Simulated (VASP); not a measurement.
# The cost of calculations on ReCoB

The system is a periodic cell of composition ReCoB. A run at the r²SCAN level (12 atoms, 1×2×1 shifted k mesh) finished in 3.7 min in VASP, with 1 MPI rank on an Intel Xeon Platinum 8375C (Ice Lake).

Cell: 12 atoms, space group P1, edges of 5.628, 3.234 and 6.552 Å, angles of 89.4°, 90.1° and 90.8°, 9.94 Å³ per atom. Single points with forces, stress and populations, run with VASP 6.6.1. Settings: a 1×2×1 shifted k mesh; spin-polarised. Hardware for each run: 1 MPI rank on an Intel Xeon Platinum 8375C (Ice Lake).

| Method | Basis | Pressure (GPa) | Largest force (eV/Å) | Wall time |
| --- | --- | --- | --- | --- |
| PBE | PAW (B, Co, Re), 600 eV | 7.3 | 3.253 | 71 s |
| r²SCAN | PAW (B, Co, Re), 660 eV | 0.7 | 3.285 | 3.7 min |

No ratio is drawn from the two times, since the runs differ in settings. The forces show that the atoms are well away from equilibrium. The time of r²SCAN includes a first step with PBE, which took 71 s.

Each step of the r²SCAN run was launched with `mpirun -np 1 vasp_std > vasp.out`.

Each time is the wall time of a single run on a host shared with other jobs, which makes it rough. The 1×2×1 mesh is coarse, and a denser one would cost more. Some runs may not have reached the lowest state. Results belong to these settings; their convergence is not shown here.
